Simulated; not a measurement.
# What PBE and B3LYP cost for SnHICl2

SnHICl2 (SMILES [Cl][SnH]([Cl])[I]) has 5 atoms, and is taken here as neutral and with spin multiplicity 1. A geometry optimisation at the B3LYP-D4/def2-SVP level (93 basis functions) took 28 s, on 1 thread of an Arm Neoverse V1. Every run below took under a minute.

Neighbour distances at the start: Sn–I 2.69 Å, Sn–Cl 2.36 Å, Sn–H 1.72 Å. Geometry optimisations, run with an electronic-structure code. Settings: def2-SVP (93 functions); core potential. Each one ran with 1 thread of an Arm Neoverse V1.

| Method | Energy (hartree) | Dipole (D) | Wall time |
| --- | --- | --- | --- |
| PBE-D4 | −1432.44428 | 1.89 | 13 s |
| B3LYP-D4 | −1433.03608 | 1.96 | 28 s |

No ratio is drawn from the two times, because of possibly different numbers of steps.

The B3LYP-D4 run was launched with `dft run input.yaml --threads 1 --pin off --max-ram 2560MiB --backend cpu --events-out ev --progress --plain --runs-dir out`.

Each time is the wall time of a single run on a host shared with other jobs, which makes it rough. The program was a development build of December 2026, and later builds may differ in speed. Unless noted, its times include a search for a lower state from other starts. The results hold for the settings shown, and need not be converged.
